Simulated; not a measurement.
# How long does r²SCAN take for CuGaNH4S?

CuGaNH4S (SMILES [NH2][Ga+][Cu-][SH2+]) has 8 atoms, and is taken here with a charge of +1 and with spin multiplicity 1. A run at the r²SCAN-D4/def2-SVP level (115 basis functions) finished in 1.6 s, on 2 threads of an Intel Xeon Platinum 8488C (Sapphire Rapids).

Neighbour distances include: Cu–Ga 2.35 Å, Cu–S 2.39 Å, Ga–N 1.81 Å, S–H 1.33 to 1.34 Å. Single points, run with an electronic-structure code. Each one ran with 2 threads of an Intel Xeon Platinum 8488C (Sapphire Rapids).

| Method | Basis | Energy (hartree) | HOMO–LUMO gap (eV) | Wall time | Notes |
| --- | --- | --- | --- | --- | --- |
| r²SCAN-D4 | def2-SVP (115 functions) | −4019.82894 | 3.80 | 1.6 s | no search from other starts |
| HF | STO-3G (54 functions) | −3970.31201 | – | 3.9 s |  |

No cost ratio is given, since the runs differ in settings.

The r²SCAN-D4/def2-SVP run was launched with `dft run input.yaml --threads 2 --pin off --max-ram 4350MiB --events-out events.jsonl --progress --plain --runs-dir runs`.

Each time is the wall time of a single run on a host shared with other jobs, which makes it rough. The program was a development build of December 2026, and later builds may differ in speed. Unless noted, its times include a search for a lower state from other starts. The results hold for the settings shown, and need not be converged.
